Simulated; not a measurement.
# Timings for C2H2OZn: ωB97M-V and RPA@PBE0

C2H2OZn has 6 atoms, and is taken here with a charge of +1 and with spin multiplicity 2. A run at the RPA@PBE0/def2-TZVP level (153 basis functions) needed 18 s, on 2 threads of an Arm Neoverse V1.

Neighbour distances include: Zn–O 2.02 Å, Zn–C 1.96 to 2.23 Å, C–O 1.31 Å, C–C 1.35 Å. Single points, run with an electronic-structure code. Settings: unrestricted. Each run used 2 threads of an Arm Neoverse V1.
- ωB97M-V (cc-pVTZ-DK, 186 functions; also forces): 32 s; energy −1948.11228 hartree
- RPA@PBE0 (def2-TZVP, 153 functions; 8 frozen orbitals): 18 s; energy −1930.70958 hartree, correlation energy −1.46749 hartree

No cost ratio is given, since the runs differ in settings.

The RPA@PBE0/def2-TZVP run was launched with `dft run in.yaml --threads 2 --pin off --events-out ev --progress --plain --max-ram 4352MiB`.

Times are wall-clock times, each measured once on a host shared with other jobs, which makes it rough. The times of the program are those of a development build of December 2026. Unless noted, its times include a search for a lower state from other starts. The results hold for the settings shown, and need not be converged.
